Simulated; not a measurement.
# What r²SCAN and CCSD(T) cost for C3HClO2S

C3HClO2S (SMILES O=C(O)C(Cl)=C=S) has 8 atoms, and is taken here as neutral and with spin multiplicity 1. A run at the CCSD(T)/def2-SVP level (111 basis functions) took 16 s, on 2 threads of an Arm Neoverse V1. Every run below took under a minute.

Neighbour distances include: C–Cl 1.74 Å, C–S 1.55 Å, C–O 1.20 to 1.35 Å, C–C 1.33 to 1.48 Å. Single points, computed with an electronic-structure code. Each one ran with 2 threads of an Arm Neoverse V1.

| Method | Basis | Energy (hartree) | Correlation energy (hartree) | Wall time | Notes |
| --- | --- | --- | --- | --- | --- |
| MP2 | def2-TZVPP (253 functions) | −1122.30524 | −1.27671 | 9.9 s | 15 frozen orbitals |
| CCSD(T) | def2-SVP (111 functions) | −1121.49083 | −1.07423 | 16 s | 15 frozen orbitals |

No cost ratio is given, since the runs differ in settings.

Another geometry was used too. Neighbour distances include: C–Cl 1.74 Å, C–S 1.54 Å, C–O 1.20 to 1.33 Å, C–C 1.31 to 1.47 Å. Single point, computed with an electronic-structure code. Settings: def2-SVP (111 functions); no search from other starts. r²SCAN-D4 took 2.3 s on 2 threads of an Arm Neoverse V1. Result: energy −1123.06762 hartree.

The CCSD(T)/def2-SVP run was launched with `dft run input.yaml --threads 2 --pin off --max-ram 4350MiB --events-out events.jsonl --progress --plain --runs-dir runs`.

Each time is the wall time of a single run on a host shared with other jobs, which makes it rough. The times of the program are those of a development build of December 2026. Unless noted, its times include a search for a lower state from other starts. The results hold for the settings shown, and need not be converged.
